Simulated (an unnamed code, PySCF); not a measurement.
# How long does PBE0 take for C5H7BClN?

C5H7BClN (SMILES CC#CCC#[N+][BH2-]Cl) has 15 atoms, and is taken here as neutral and with spin multiplicity 1. An NMR calculation at the PBE0/pcSseg-1 level (178 basis functions) finished in 48 s in PySCF, on 1 thread of an Arm Neoverse N1.

Neighbour distances include: B–Cl 1.86 Å, C–N 1.15 Å, C–C 1.20 to 1.46 Å, B–N 1.48 Å. Single points, computed with the unnamed code. Each one ran with 4 threads of an Arm Neoverse V1.

| Method | Basis | Energy (hartree) | Notes |
| --- | --- | --- | --- |
| r²SCAN-D4 | def2-SVP (151 functions) | −733.94711 | no search from other starts |
| HF | STO-3G (51 functions) | −723.73186 |  |

Neighbour distances include: B–Cl 1.86 Å, C–N 1.15 Å, C–C 1.20 to 1.46 Å, B–N 1.48 Å. NMR calculation with field gradients, computed with PySCF 2.14.0 (with in-house routines). Settings: pcSseg-1 (178 functions); density fitting. PBE0 took 48 s on 1 thread of an Arm Neoverse N1. Result: mean C shielding 127.2 ppm, mean H shielding 28.85 ppm, HOMO–LUMO gap 5.68 eV.

The r²SCAN-D4/def2-SVP run was launched with `dft run input.yaml --threads 4 --pin off --max-ram 7830MiB --events-out events.jsonl --progress --plain --runs-dir runs`.

Times are wall-clock times, each measured once on a shared host, where other jobs can slow it. The unnamed code was a development build of December 2026. The results hold for the settings shown, and need not be converged.
